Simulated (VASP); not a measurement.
# How long does r²SCAN take for Ta2N?

The system is a slab of composition Ta2N. A run at the r²SCAN level (3 atoms, 18×18×1 k mesh) needed 15 min in VASP, with 1 MPI rank on an Intel Xeon.

Cell: 3 atoms, edges of 3.070, 3.070 and 30.000 Å, angles of 90°, 90° and 120°. Single points with forces and stress, run with VASP 6.6.1. Settings: an 18×18×1 k mesh; no spin polarisation. Hardware for each run: 1 MPI rank on an Intel Xeon.

| Method | Basis | Gap (eV) | Largest force (eV/Å) | Wall time | Notes |
| --- | --- | --- | --- | --- | --- |
| PBE-D3(BJ) | PAW (N, Ta_pv), 520 eV | none | 0.051 | 4.0 min | also fields on a grid |
| r²SCAN | PAW (N, Ta_pv), 580 eV | none | 0.068 | 15 min |  |

No cost ratio is given, since the runs differ in settings. The time of r²SCAN includes a first step with PBE, which took 5.0 min.

Each step of the r²SCAN run was launched with `mpirun -np 1 vasp_std > vasp.out`.

Each time is the wall time of a single run on a shared host, where other jobs can slow it. Results belong to these settings; their convergence is not shown here.
